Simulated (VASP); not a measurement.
# In2Ga2As2P2: results and run times by method

The system is an interface cell of composition In2Ga2As2P2. A run at the HSE06 level (8 atoms, 4×4×1 k mesh) finished in 15 min in VASP, with 4 MPI ranks on an Intel Xeon Platinum 8488C (Sapphire Rapids).

Cell: 8 atoms, edges of 4.002, 4.002 and 11.761 Å, angles of 90°. Single points with forces and stress, computed with VASP 6.6.1. Settings: plane waves to 400 eV with PAW (As, Ga_d, In_d, P); no spin polarisation.
- PBEsol (6×6×2 mesh): 2.4 min with 1 MPI rank on an Intel Xeon; gap 0.37 eV, largest force 0.024 eV/Å
- HSE06 (4×4×1 mesh): 15 min with 4 MPI ranks on an Intel Xeon Platinum 8488C (Sapphire Rapids); gap 1.29 eV, largest force 0.044 eV/Å

No ratio is drawn from the two times, since the runs differ in hardware and settings. The time of HSE06 includes a first step with PBE, which took 20 s.

Each step of the HSE06 run was launched with `mpirun -np 4 vasp_std > vasp.out`.

Each time is the wall time of a single run on a host shared with other jobs, which makes it rough. Gaps lie between the cell's highest filled and lowest empty level on the k mesh. The results hold for the settings shown, and need not be converged.
